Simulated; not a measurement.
# Ru27F at 3 levels of theory: results, times and hardware

The system is a slab of composition Ru27F. A run at the r²SCAN+rVV10 level (28 atoms, 3×3×1 k mesh) finished in 2.3 min, on 8 threads of an Intel Xeon Platinum 8259CL (Cascade Lake). Every run below took under five minutes.

Cell: 28 atoms, edges of 8.100, 8.100 and 20.777 Å, angles of 90°, 90° and 60°. Single points with forces, run with an electronic-structure code. Settings: a 3×3×1 k mesh; no spin polarisation. Each run used 8 threads of an Intel Xeon Platinum 8259CL (Cascade Lake).
- PBEsol (plane waves to 420 eV with PAW): 29 s; no gap, largest force 1.061 eV/Å
- revPBE-D3(BJ) (plane waves to 420 eV with PAW): 25 s; no gap, largest force 0.908 eV/Å
- r²SCAN+rVV10 (plane waves to 500 eV with PAW): 2.3 min; no gap, largest force 1.001 eV/Å

No ratio to PBEsol is drawn for r²SCAN+rVV10, since the runs differ in settings. The forces show that the atoms are well away from equilibrium.

The r²SCAN+rVV10 run was launched with `dft run input.yaml --threads 8 --pin off --max-ram 15360MiB --backend cpu --events-out ev --progress --plain --runs-dir out`.

Each time is the wall time of a single run on a shared host, where other jobs can slow it. The times of the program are those of a development build of December 2026. Results belong to these settings; their convergence is not shown here.
